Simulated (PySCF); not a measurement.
# How long does CCSDTQ take for C2H5?

C2H5 has 7 atoms, and is taken here with a charge of +1 and with spin multiplicity 1. A run at the CCSDTQ/STO-6G level (15 basis functions) finished in 50 s in PySCF, on 1 thread of an Intel Xeon Platinum 8259CL (Cascade Lake).

Neighbour distances: C–C 1.47 Å, C–H 1.07 to 1.10 Å. Single points, computed with PySCF 2.14.0. Settings: STO-6G (15 functions).

| Method | Energy (hartree) | Correlation energy (hartree) | HOMO–LUMO gap (eV) | Wall time | Hardware | Notes |
| --- | --- | --- | --- | --- | --- | --- |
| PBE | −78.56276 | – | 4.00 | 5.1 s | 1 thread, Intel Xeon Platinum 8259CL (Cascade Lake) |  |
| SVWN5 | −77.89959 | – | 3.82 | 3.9 s | 1 thread, Intel Xeon Platinum 8259CL (Cascade Lake) |  |
| r²SCAN | −78.63320 | – | 4.70 | 6.6 s | 1 thread, Intel Xeon Platinum 8259CL (Cascade Lake) |  |
| B3LYP | −78.68411 | – | 6.31 | 5.1 s | 1 thread, Intel Xeon Platinum 8259CL (Cascade Lake) |  |
| M06-2X | −78.63408 | – | 9.42 | 6.6 s | 1 thread, Intel Xeon Platinum 8259CL (Cascade Lake) |  |
| PBE0 | −78.58382 | – | 6.78 | 4.8 s | 1 thread, Intel Xeon Platinum 8259CL (Cascade Lake) |  |
| B2PLYP | −78.53647 | – | – | 4.5 s | 1 thread, Intel Xeon Platinum 8259CL (Cascade Lake) | 2 frozen orbitals |
| MP2 | −78.25272 | −0.09677 | – | 0.83 s | 1 thread, Intel Xeon Platinum 8488C (Sapphire Rapids) | 2 frozen orbitals |
| CISD | −78.27957 | −0.12362 | – | 0.71 s | 1 thread, Intel Xeon Platinum 8488C (Sapphire Rapids) | 2 frozen orbitals |
| CCSD(T) | −78.28783 | −0.13187 | – | 1.1 s | 1 thread, Intel Xeon Platinum 8488C (Sapphire Rapids) | 2 frozen orbitals |
| CCSDT | −78.28828 | −0.13232 | – | 1.2 s | 1 thread, Intel Xeon Platinum 8488C (Sapphire Rapids) | 2 frozen orbitals |
| CCSDT(Q) | −78.28835 | −0.13240 | – | 1.5 s | 1 thread, Intel Xeon Platinum 8488C (Sapphire Rapids) | 2 frozen orbitals |
| CCSDTQ | −78.28836 | −0.13240 | – | 50 s | 1 thread, Intel Xeon Platinum 8259CL (Cascade Lake) | 2 frozen orbitals |

At the same numerical settings on the same kind of machine, PBE0 took about as long as PBE, B2PLYP about 0.88 times as long and CCSDTQ about 9.7 times as long. A ratio under one can come from fewer iterations or a quieter host. No ratio to PBE is drawn for some of the others, since the runs differ in hardware. CCSDTQ lies 0.53 millihartree below CCSD(T).

The CCSDTQ run was launched with `OMP_NUM_THREADS=1 python input.py`.

Times are wall-clock times, each measured once on a host shared with other jobs, which makes it rough. The results hold for the settings shown, and need not be converged.
